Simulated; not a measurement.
# C3H8GaGeN at 2 levels of theory: results, times and hardware

C3H8GaGeN has 14 atoms, and is taken here as neutral and with spin multiplicity 1. A run at the r²SCAN-D4/def2-SVP level (160 basis functions) took 7.2 s, on 2 threads of an Intel Xeon at 2.5 GHz (Skylake/Cascade Lake). Every run below took under ten seconds.

Neighbour distances include: Ge–C 1.96 Å, Ga–N 2.39 Å, Ga–C 2.01 to 2.17 Å, C–N 1.17 Å. Single points, run with an electronic-structure code. Each one ran with 2 threads of an Intel Xeon at 2.5 GHz (Skylake/Cascade Lake).

| Method | Basis | Energy (hartree) | HOMO–LUMO gap (eV) | Wall time | Notes |
| --- | --- | --- | --- | --- | --- |
| r²SCAN-D4 | def2-SVP (160 functions) | −4174.95101 | 5.81 | 7.2 s | no search from other starts |
| HF | STO-3G (64 functions) | −4123.22408 | – | 2.0 s |  |

No cost ratio is given, since the runs differ in settings.

The r²SCAN-D4/def2-SVP run was launched with `dft run input.yaml --threads 2 --pin off --max-ram 5220MiB --events-out events.jsonl --progress --plain --runs-dir runs`.

Each time is the wall time of a single run on a host shared with other jobs, which makes it rough. The times of the program are those of a development build of December 2026. Unless noted, its times include a search for a lower state from other starts. Results belong to these settings; their convergence is not shown here.
